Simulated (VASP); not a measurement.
# How long does r²SCAN take for RaGa?

The system is a crystal of composition RaGa. A run at the r²SCAN level (4 atoms, 8×8×8 k mesh) took 36 min in VASP, with 1 MPI rank on an AMD EPYC (Zen 5).

Cell: 4 atoms, space group Cmcm, edges of 6.860, 6.860 and 4.589 Å, angles of 90°, 90° and 134.5°, 38.51 Å³ per atom. Single points with forces and stress, run with VASP 6.6.1. Settings: an 8×8×8 k mesh; no spin polarisation. Each one ran with 1 MPI rank on an AMD EPYC (Zen 5).
- PBE (plane waves to 500 eV with PAW (Ga_d, Ra_sv)): 10 min; no gap, pressure 0.0 GPa, largest force 0.008 eV/Å
- r²SCAN (plane waves to 550 eV with PAW (Ga_d, Ra_sv)): 36 min; no gap, pressure −0.4 GPa, largest force 0.069 eV/Å

No ratio is drawn from the two times, since the runs differ in settings. The time of r²SCAN includes a first step with PBE, which took 9.4 min.

Each step of the r²SCAN run was launched with `mpirun -np 1 vasp_std > vasp.out`.

Times are wall-clock times, each measured once on a host shared with other jobs, which makes it rough. The results hold for the settings shown, and need not be converged.
